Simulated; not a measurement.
# What r²SCAN and CCSD(T) cost for C4H6ClN3

C4H6ClN3 (SMILES CCn1ncc(Cl)n1) has 14 atoms, and is taken here as neutral and with spin multiplicity 1. A run at the CCSD(T)/def2-SVP level (146 basis functions) finished in 2.0 min, on 2 threads of an Arm Neoverse N1.

Neighbour distances include: C–Cl 1.70 Å, N–N 1.31 to 1.32 Å, C–N 1.33 to 1.45 Å, C–C 1.41 to 1.52 Å. Single points, run with an electronic-structure code. Each run used 2 threads of an Arm Neoverse N1.

| Method | Basis | Energy (hartree) | Correlation energy (hartree) | Wall time | Notes |
| --- | --- | --- | --- | --- | --- |
| MP2 | def2-TZVPP (343 functions) | −779.34890 | −1.45518 | 36 s | 12 frozen orbitals |
| CCSD(T) | def2-SVP (146 functions) | −778.63745 | −1.26243 | 2.0 min | 12 frozen orbitals |

No ratio is drawn from the two times, since the runs differ in settings.

Another geometry was used too. Neighbour distances include: C–Cl 1.70 Å, N–N 1.31 Å, C–N 1.32 to 1.44 Å, C–C 1.40 to 1.53 Å. Single point, run with an electronic-structure code. Settings: def2-SVP (146 functions); no search from other starts. r²SCAN-D4 took 7.2 s on 2 threads of an Arm Neoverse N1. Result: energy −779.87308 hartree.

The CCSD(T)/def2-SVP run was launched with `dft run input.yaml --threads 2 --pin off --max-ram 5220MiB --events-out events.jsonl --progress --plain --runs-dir runs`.

Each time is the wall time of a single run on a shared host, where other jobs can slow it. The times of the program are those of a development build of December 2026. Unless noted, its times include a search for a lower state from other starts. The results hold for the settings shown, and need not be converged.
